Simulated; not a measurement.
# C4H3NO3: results and run times by method

C4H3NO3 (SMILES O=COc1cnco1) has 11 atoms, and is taken here as neutral and with spin multiplicity 1. A run at the CCSD(T)/def2-SVP level (127 basis functions) needed 30 s, on 2 threads of an Intel Xeon at 2.7 GHz. Every run below took under a minute.

Neighbour distances: C–O 1.19 to 1.36 Å, C–N 1.29 to 1.38 Å, C–C 1.37 Å, C–H 1.09 to 1.11 Å. Single points, computed with an electronic-structure code. Hardware for each run: 2 threads of an Intel Xeon at 2.7 GHz.
- MP2 (def2-TZVPP, 290 functions; 8 frozen orbitals): 14 s; energy −433.89998 hartree, correlation energy −1.50420 hartree
- CCSD(T) (def2-SVP, 127 functions; 8 frozen orbitals): 30 s; energy −433.16874 hartree, correlation energy −1.28263 hartree

No ratio is drawn from the two times, since the runs differ in settings.

Another geometry was used too. Neighbour distances: C–O 1.19 to 1.36 Å, C–N 1.29 to 1.37 Å, C–C 1.36 Å, C–H 1.07 to 1.10 Å. Single point, computed with an electronic-structure code. Settings: def2-SVP (127 functions); no search from other starts. r²SCAN-D4 took 2.1 s on 2 threads of an Intel Xeon at 2.7 GHz. Result: energy −434.07614 hartree.

The CCSD(T)/def2-SVP run was launched with `dft run input.yaml --threads 2 --pin off --max-ram 4350MiB --events-out events.jsonl --progress --plain --runs-dir runs`.

Each time is the wall time of a single run on a shared host, where other jobs can slow it. The program was a development build of December 2026, and later builds may differ in speed. Unless noted, its times include a search for a lower state from other starts. Results belong to these settings; their convergence is not shown here.
